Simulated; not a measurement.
# ZnSnN2: results and run times by method

The system is a periodic cell of composition ZnSnN2. A run at the HSE06 level (32 atoms, 2×2×2 k mesh) finished in 9.4 min, on 8 threads of an Intel Xeon Platinum 8259CL (Cascade Lake). Every run below took under ten minutes.

Cell: 32 atoms, space group P1, edges of 11.661, 6.765 and 5.493 Å, angles of 89.9°, 90.1° and 90.1°, 13.54 Å³ per atom. Single points, run with an electronic-structure code. Settings: plane waves to 420 eV with PAW; no spin polarisation. Each run used 8 threads of an Intel Xeon Platinum 8259CL (Cascade Lake).

| Method | k mesh | Gap (eV) | Wall time | Notes |
| --- | --- | --- | --- | --- |
| PBE | 3×5×6 | 0.06 | 67 s |  |
| HSE06 | 2×2×2 | 0.04 | 9.4 min | also analysis of states |

No cost ratio is given, since the runs differ in settings.

The HSE06 run was launched with `dft run input.yaml --threads 8 --pin off --max-ram 32768MiB --backend cpu --events-out ev --progress --plain --runs-dir out`.

Each time is the wall time of a single run on a shared host, where other jobs can slow it. The program was a development build of December 2026, and later builds may differ in speed. Gaps are read on the k mesh, which can miss the band edges. Results belong to these settings; their convergence is not shown here.
